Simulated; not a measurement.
What PBE and full CI cost for GaH4

GaH4 has 5 atoms, and is taken here with a charge of +1 and with spin multiplicity 3, which need not be its ground state. A run at the full CI/cc-pVDZ level (47 basis functions) took 54 s, on 1 thread of an Intel Xeon Platinum 8581C (Emerald Rapids). Every run below took under a minute.

Neighbour distances: Ga–H 1.64 Å. The geometry need not be a minimum. Single points, computed with an electronic-structure code.

Method         Basis                       Energy (hartree)  Correlation energy (hartree)  Wall time  Hardware                                              Notes
PBE            cc-pVDZ (47 functions)      −1926.41769       –                             0.60 s     1 thread, Intel Xeon Platinum 8581C (Emerald Rapids)  unrestricted
r²SCAN         cc-pVDZ (47 functions)      −1926.70573       –                             1.3 s      1 thread, Intel Xeon Platinum 8581C (Emerald Rapids)  unrestricted
HF             cc-pVDZ (47 functions)      −1925.05880       –                             0.42 s     1 thread, Intel Xeon Platinum 8581C (Emerald Rapids)  unrestricted
B3LYP          cc-pVDZ (47 functions)      −1926.77274       –                             0.87 s     1 thread, Intel Xeon Platinum 8581C (Emerald Rapids)  unrestricted
PBE0           cc-pVDZ (47 functions)      −1926.45908       –                             0.93 s     1 thread, Intel Xeon Platinum 8581C (Emerald Rapids)  unrestricted
ωB97M-V        cc-pVDZ (47 functions)      −1926.58349       –                             2.7 s      1 thread, Intel Xeon Platinum 8581C (Emerald Rapids)  unrestricted
B2PLYP         cc-pVDZ (47 functions)      −1926.28491       –                             0.90 s     1 thread, Intel Xeon Platinum 8581C (Emerald Rapids)  14 frozen orbitals; unrestricted
RPA@PBE        cc-pVDZ (47 functions)      −1925.22021       −0.18808                      0.81 s     1 thread, Intel Xeon Platinum 8581C (Emerald Rapids)  14 frozen orbitals; unrestricted
MRCISD+Q(4,4)  cc-pVDZ (47 functions)      −1925.15216       –                             1.6 s      1 thread, Intel Xeon Platinum 8581C (Emerald Rapids)  frozen core; restricted open-shell
CCSD(T)        cc-pVDZ (47 functions)      −1925.15078       −0.09198                      0.60 s     1 thread, Intel Xeon Platinum 8581C (Emerald Rapids)  14 frozen orbitals; unrestricted
CCSD(T)        cc-pVTZ (99 functions)      −1925.23967       −0.10490                      3.5 s      1 thread, AMD EPYC 7R13 (Zen 3)                       14 frozen orbitals; unrestricted
CCSD(T)        def2-TZVPP (104 functions)  −1925.20197       −0.12010                      8.5 s      1 × NVIDIA H100 + 2 threads, AMD EPYC 7R13 (Zen 3)    14 frozen orbitals; restricted open-shell
CCSDT(Q)       cc-pVDZ (47 functions)      −1925.15155       −0.09275                      3.4 s      1 thread, Intel Xeon Platinum 8581C (Emerald Rapids)  14 frozen orbitals; unrestricted
full CI        cc-pVDZ (47 functions)      −1925.15141       –                             54 s       1 thread, Intel Xeon Platinum 8581C (Emerald Rapids)  14 frozen orbitals; restricted open-shell

No ratio to PBE/cc-pVDZ is drawn for the higher levels, because of different hardware or settings or searches for a lower state. CCSDT(Q)/cc-pVDZ lies 0.77 millihartree below CCSD(T)/cc-pVDZ.

Another geometry was used too. Neighbour distances: Ga–H 1.64 Å. No bond of normal length joins GaH3 and H, which come within 2.30 Å. The geometry need not be a minimum. Single points, computed with an electronic-structure code. Settings: cc-pVDZ (47 functions); unrestricted. Hardware for each run: 1 thread of an Intel Xeon Platinum 8581C (Emerald Rapids).

Method  Energy (hartree)  Correlation energy (hartree)  Wall time  Notes
PBE     −1926.40222       –                             0.72 s
MP2     −1925.11452       −0.05901                      0.69 s     14 frozen orbitals; also forces

No ratio is drawn from the two times, since the runs differ in settings.

The full CI/cc-pVDZ run was launched with:
    dft run in.yaml --threads 1 --pin off --events-out ev --progress --plain --max-ram 2393MiB

Each time is the wall time of a single run on a shared host, where other jobs can slow it. Other jobs may have used the GPU too. The times of the program are those of a development build of December 2026. Unless noted, its times include a search for a lower state from other starts. The results hold for the settings shown, and need not be converged.
